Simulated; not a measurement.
# Timings for AlSnH5O: LDA, CCSD(T) and more

AlSnH5O (SMILES [OH][SnH2][AlH2]) has 8 atoms, and is taken here as neutral and with spin multiplicity 1. A run at the CCSD(T)/def2-TZVPP level (193 basis functions) finished in 89 s, on 2 threads of an Arm Neoverse V1.

Neighbour distances include: Al–Sn 2.67 Å, Sn–O 1.99 Å, Sn–H 1.71 to 1.72 Å, Al–H 1.59 Å. Single points, computed with an electronic-structure code. Settings: core potential. Each one ran with 2 threads of an Arm Neoverse V1.

| Method | Basis | Energy (hartree) | Correlation energy (hartree) | HOMO–LUMO gap (eV) | Dipole (D) | Wall time | Notes |
| --- | --- | --- | --- | --- | --- | --- | --- |
| LDA | def2-TZVPP (193 functions) | −533.01010 | – | 2.81 | – | 1.4 s |  |
| revPBE-D4 | def2-TZVPP (193 functions) | −534.96751 | – | 2.95 | – | 2.4 s |  |
| B97M-V | def2-TZVPP (193 functions) | −534.91479 | – | 3.35 | – | 11 s |  |
| r²SCAN-D4 | def2-TZVPP (193 functions) | −535.00103 | – | 3.42 | 2.19 | 5.5 s | also forces |
| HSE06-D4 | def2-TZVPP (193 functions) | −534.78425 | – | 4.08 | – | 3.7 s |  |
| PBE0-D4 | def2-TZVPP (193 functions) | −534.79629 | – | 4.84 | – | 3.3 s |  |
| r²SCAN0-D4 | def2-TZVPP (193 functions) | −534.95622 | – | 5.14 | – | 6.0 s |  |
| PBE-QIDH | def2-TZVPP (193 functions) | −534.49762 | – | – | – | 6.5 s | 10 frozen orbitals |
| MP2 | def2-QZVPP (359 functions) | −533.98524 | −0.89810 | – | – | 18 s | 10 frozen orbitals |
| RPA@PBE | def2-TZVPP (193 functions) | −534.07126 | −1.04903 | – | – | 7.5 s | 10 frozen orbitals |
| CCSD(T) | def2-TZVPP (193 functions) | −533.77756 | −0.70354 | – | – | 89 s | 10 frozen orbitals |

With matching settings and hardware, PBE-QIDH/def2-TZVPP took about 4.5 times as long as LDA/def2-TZVPP, RPA@PBE/def2-TZVPP about 5.2 times and CCSD(T)/def2-TZVPP about 61 times. No ratio to LDA/def2-TZVPP is drawn for r²SCAN-D4/def2-TZVPP or MP2/def2-QZVPP, since the runs differ in settings.

The CCSD(T)/def2-TZVPP run was launched with `dft run in.yaml --threads 2 --pin off --events-out ev --progress --plain --max-ram 4352MiB`.

Times are wall-clock times, each measured once on a shared host, where other jobs can slow it. The program was a development build of December 2026, and later builds may differ in speed. Unless noted, its times include a search for a lower state from other starts. Results belong to these settings; their convergence is not shown here.
